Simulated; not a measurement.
# How long does PBE0 take for C2H10AlClOSi?

C2H10AlClOSi (SMILES C[SiH2][OH+][AlH-]([CH3])[Cl]) has 16 atoms, and is taken here as neutral and with spin multiplicity 3, which need not be its ground state. A run at the PBE0/def2-SVPD level (218 basis functions) needed 20 s, on 2 threads of an Intel Xeon 6975P-C (Granite Rapids). Every run below took under a minute.

Neighbour distances include: Al–Cl 2.17 Å, Si–O 1.74 Å, Al–O 1.97 Å, Si–C 1.85 Å. Single point, run with an electronic-structure code. Settings: def2-SVPD (218 functions); unrestricted. PBE0 took 20 s on 2 threads of an Intel Xeon 6975P-C (Granite Rapids). Result: energy −1148.52519 hartree.

Another geometry was used too. Neighbour distances include: Al–Cl 2.05 Å, Si–O 1.68 Å, Al–O 1.97 Å, Si–C 1.88 Å. Single point, run with an electronic-structure code. Settings: def2-SVP (146 functions); unrestricted; no search from other starts. r²SCAN-D4 took 5.4 s on 2 threads of an Intel Xeon 6975P-C (Granite Rapids). Result: energy −1148.89156 hartree.

The PBE0/def2-SVPD run was launched with `dft run input.yaml --threads 2 --pin off --max-ram 6090MiB --events-out events.jsonl --progress --plain --runs-dir runs`.

Times are wall-clock times, each measured once on a shared host, where other jobs can slow it. The times of the program are those of a development build of December 2026. Unless noted, its times include a search for a lower state from other starts. The results hold for the settings shown, and need not be converged.
